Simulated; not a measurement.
# The cost of calculations on C10H10ClFZr

C10H10ClFZr (SMILES [F][Zr]12345678([Cl])([CH]9[CH]1[CH]2[CH]3[CH]94)[CH]1[CH]5[CH]6[CH]7[CH]18) has 23 atoms, and is taken here as neutral and with spin multiplicity 1. A run at the CCSD(T)/def2-TZVPP level (579 basis functions) needed 89 s, on one NVIDIA H100 GPU and 11 threads of an AMD EPYC 7R13 (Zen 3). Every run below took under five minutes.

Neighbour distances include: Zr–Cl 2.42 Å, Zr–F 1.94 Å, Zr–C 2.50 to 2.54 Å, C–C 1.40 to 1.42 Å. Single points, run with an electronic-structure code. Settings: core potential. Each run used one NVIDIA H100 GPU and 11 threads of an AMD EPYC 7R13 (Zen 3).

| Method | Basis | Energy (hartree) | Correlation energy (hartree) | HOMO–LUMO gap (eV) | Dipole (D) | Wall time | Notes |
| --- | --- | --- | --- | --- | --- | --- | --- |
| BLYP-D4 | def2-TZVPP (579 functions) | −994.43090 | – | 3.67 | – | 4.1 s |  |
| revPBE-D4 | def2-TZVPP (579 functions) | −994.49088 | – | 3.76 | – | 4.3 s |  |
| B97M-V | def2-TZVPP (579 functions) | −994.51005 | – | 4.13 | – | 6.5 s |  |
| r²SCAN-D4 | def2-TZVPP (579 functions) | −994.35918 | – | 4.07 | 3.82 | 6.0 s | also forces |
| HSE06-D4 | def2-TZVPP (579 functions) | −993.88053 | – | 4.87 | – | 13 s |  |
| PBE0-D4 | def2-TZVPP (579 functions) | −993.91754 | – | 5.63 | – | 5.5 s |  |
| r²SCANh-D4 | def2-TZVPP (579 functions) | −994.32044 | – | 4.78 | – | 8.0 s |  |
| PBE-QIDH | def2-TZVPP (579 functions) | −993.69833 | – | – | – | 16 s | 16 frozen orbitals |
| MP2 | def2-QZVPP (1078 functions) | −993.05576 | −2.64091 | – | – | 22 s | 16 frozen orbitals |
| RPA@PBE | def2-TZVPP (579 functions) | −994.01081 | −3.76996 | – | – | 8.0 s | 16 frozen orbitals |
| CCSD(T) | def2-TZVPP (579 functions) | −992.97326 | −2.59459 | – | – | 89 s | 16 frozen orbitals |

No ratio to BLYP-D4/def2-TZVPP is drawn for the higher levels, because of different settings or a GPU on a shared host.

The CCSD(T)/def2-TZVPP run was launched with `dft run in.yaml --threads 11 --pin off --events-out ev --progress --plain --max-ram 174080MiB --backend cuda --devices 0, --max-vram 75GiB`.

Times are wall-clock times, each measured once on a host shared with other jobs, which makes it rough. The program was a development build of December 2026, and later builds may differ in speed. Unless noted, its times include a search for a lower state from other starts. The results hold for the settings shown, and need not be converged.
